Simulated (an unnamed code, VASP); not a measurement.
The cost of calculations on ZrSnI6

The system is a crystal of composition ZrSnI6. A relaxation of cell and atoms at the r²SCAN+rVV10 level (8 atoms, 4×4×4 k mesh) needed 1.9 min in the unnamed code, on 4 threads of an Arm Neoverse V2.

Starting cell: 8 atoms, space group R-3, edges of 7.319, 7.318 and 7.882 Å, angles of 62.3°, 90° and 60°, 38.58 Å³ per atom. Relaxation of cell and atoms, computed with the unnamed code. Settings: plane waves to 500 eV with PAW; a 4×4×4 k mesh; no spin polarisation. r²SCAN+rVV10 took 1.9 min on 4 threads of an Arm Neoverse V2. Result: relaxed volume 39.49 Å³/atom, gap 1.21 eV.

The cell is the same as at the start above. Single point with forces and stress, computed with VASP 6.6.1. Settings: plane waves to 500 eV with PAW (I, Sn_d, Zr_sv); a 4×4×4 k mesh; no spin polarisation; PBEsol. Result: gap 0.96 eV, pressure 0.0 GPa, largest force 0.007 eV/Å.

A busy host probably lengthened the run of PBEsol.

The r²SCAN+rVV10 run was launched with:
    dft run input.yaml --threads 4 --pin off --max-ram 4608MiB --backend cpu --events-out ev --progress --plain --runs-dir out

Times are wall-clock times, each measured once on a shared host, where other jobs can slow it. The unnamed code was a development build of December 2026, and later builds may differ in speed. Gaps are read on the k mesh, which can miss the band edges. Results belong to these settings; their convergence is not shown here.
